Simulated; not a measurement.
PdCd3: results and run times by method

The system is a crystal of composition PdCd3. A relaxation of cell and atoms at the r²SCAN level (4 atoms, 4×4×4 k mesh) took 20 s, on 1 thread of a virtual AMD Turin (Zen 5). Every run below took under a minute.

Starting cell: 4 atoms, space group Fm-3m, edges of 4.835 Å, angles of 60°, 19.98 Å³ per atom. Relaxations of cell and atoms, computed with an electronic-structure code. Settings: no spin polarisation.

Method  Basis        k mesh    Relaxed volume (Å³/atom)  Gap (eV)  Wall time  Hardware
PBE     PAW, 420 eV  12×12×12  19.27                     none      30 s       1 thread, Intel Xeon 6975P-C (Granite Rapids)
r²SCAN  PAW, 500 eV  4×4×4     18.59                     none      20 s       1 thread, virtual AMD Turin (Zen 5)

No cost ratio is given, since the runs differ in hardware and settings.

The r²SCAN run was launched with:
    dft run input.yaml --threads 1 --pin off --max-ram 3072MiB --backend cpu --events-out ev --progress --plain --runs-dir out

Each time is the wall time of a single run on a host shared with other jobs, which makes it rough. The program was a development build of December 2026, and later builds may differ in speed. Results belong to these settings; their convergence is not shown here.
